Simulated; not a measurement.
# Be2Te3: results and run times by method

Be2Te3 has 5 atoms, and is taken here as neutral and with spin multiplicity 3, which need not be its ground state. A run at the MP2/def2-TZVP level (188 basis functions) took 6.0 s, on 4 threads of an Arm Neoverse V2, building on an earlier run.

Neighbour distances: Te–Te 3.29 Å, Be–Te 2.20 to 2.50 Å, Be–Be 2.20 Å. Single points, run with an electronic-structure code. Settings: unrestricted; no search from other starts. Hardware for each run: 4 threads of an Arm Neoverse V2.

| Method | Basis | Energy (hartree) | Correlation energy (hartree) | Wall time | Notes |
| --- | --- | --- | --- | --- | --- |
| PBE-D4 | def2-TZVP (188 functions) | −833.63019 | – | 3.7 s | core potential; started from an earlier run |
| r²SCAN-D4 | def2-TZVP (188 functions) | −834.00015 | – | 9.5 s | core potential; started from an earlier run |
| HF | STO-3G (91 functions) | −19670.49154 | – | 1.9 s |  |
| BHLYP-D4 | def2-TZVP (188 functions) | −833.52426 | – | 10 s | core potential; started from an earlier run |
| PBE0-D4 | def2-TZVP (188 functions) | −833.68946 | – | 7.5 s | core potential; started from an earlier run |
| PBE-QIDH | def2-TZVP (188 functions) | −833.19189 | – | 12 s | 12 frozen orbitals; core potential; started from an earlier run |
| MP2 | def2-TZVP (188 functions) | −831.90662 | −1.48842 | 6.0 s | 12 frozen orbitals; core potential; started from an earlier run |

No ratio to PBE-D4/def2-TZVP is drawn for the higher levels, because of a start from an earlier run.

The MP2/def2-TZVP run was launched with `dft run in.yaml --threads 4 --pin off --events-out ev --progress --plain --max-ram 4787MiB`.

Times are wall-clock times, each measured once on a shared host, where other jobs can slow it. The program was a development build of December 2026, and later builds may differ in speed. The results hold for the settings shown, and need not be converged.
